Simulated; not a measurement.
The cost of calculations on C2H4CuN

C2H4CuN has 8 atoms, and is taken here as neutral and with spin multiplicity 1. A run at the CCSD(T)/def2-TZVPP level (213 basis functions) finished in 55 s, on 4 threads of an Arm Neoverse V2, building on an earlier run.

Neighbour distances include: Cu–N 1.89 Å, C–N 1.16 Å, C–C 1.45 Å, Cu–H 1.50 Å. Single points, run with an electronic-structure code. Settings: no search from other starts; started from an earlier run. Each one ran with 4 threads of an Arm Neoverse V2.

Method        Basis                       Energy (hartree)  Correlation energy (hartree)  HOMO–LUMO gap (eV)  Wall time  Notes
PBE-D4        def2-TZVP (162 functions)   −1773.53614       –                             3.10                1.1 s
revPBE-D4     def2-TZVP (162 functions)   −1773.82489       –                             3.10                1.1 s
r²SCAN-D4     def2-TZVP (162 functions)   −1773.84985       –                             3.35                2.1 s
HF            def2-TZVP (162 functions)   −1771.47315       –                             10.19               0.75 s
B3LYP-D4      def2-TZVP (162 functions)   −1774.00345       –                             4.69                1.4 s
CAM-B3LYP-D4  def2-TZVP (162 functions)   −1773.97687       –                             7.57                1.5 s
LC-ωPBE       def2-TZVP (162 functions)   −1773.63131       –                             10.00               1.3 s
MP2           def2-TZVP (162 functions)   −1772.45030       −0.97713                      –                   1.1 s      12 frozen orbitals
RPA@PBE       def2-TZVP (162 functions)   −1772.78257       −1.39400                      –                   2.1 s      12 frozen orbitals
CCSD(T)       def2-TZVPP (213 functions)  −1772.53350       −1.05796                      –                   55 s       12 frozen orbitals

No ratio to PBE-D4/def2-TZVP is drawn for the higher levels, because of different settings or a start from an earlier run.

The CCSD(T)/def2-TZVPP run was launched with:
    dft run in.yaml --threads 4 --pin off --events-out ev --progress --plain --max-ram 3916MiB

Times are wall-clock times, each measured once on a host shared with other jobs, which makes it rough. The times of the program are those of a development build of December 2026. Results belong to these settings; their convergence is not shown here.
